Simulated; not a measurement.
In11Ga5N16 at 2 levels of theory: results, times and hardware

The system is a periodic cell of composition In11Ga5N16. A run at the HSE06 level (64 atoms, 1×1×1 k mesh) took 4.8 min, on 7 threads of an Arm Neoverse V2. Every run below took under five minutes.

Cell: 64 atoms, space group P1, edges of 9.663 Å, angles of 90°, 14.10 Å³ per atom. Single point with forces, populations and analysis of states, run with an electronic-structure code. Settings: plane waves to 420 eV with PAW; a 1×1×1 k mesh; no spin polarisation. HSE06 took 4.8 min on 7 threads of an Arm Neoverse V2. Result: gap 1.12 eV, largest force 0.151 eV/Å.

Starting cell: 64 atoms, space group P1, edges of 9.671 Å, angles of 90°, 14.13 Å³ per atom. Relaxation of the atoms and part of the cell, computed with an electronic-structure code. Further output: populations. Settings: plane waves to 420 eV with PAW; a 1×1×1 shifted k mesh; no spin polarisation. PBEsol took 36 s on 7 threads of an Arm Neoverse V2. Result: relaxed volume 14.10 Å³/atom, gap 2.37 eV.

Times are wall-clock times, each measured once on a host shared with other jobs, which makes it rough. The times of the program are those of a development build of December 2026. Gaps are read on the k mesh, which can miss the band edges. The results hold for the settings shown, and need not be converged.
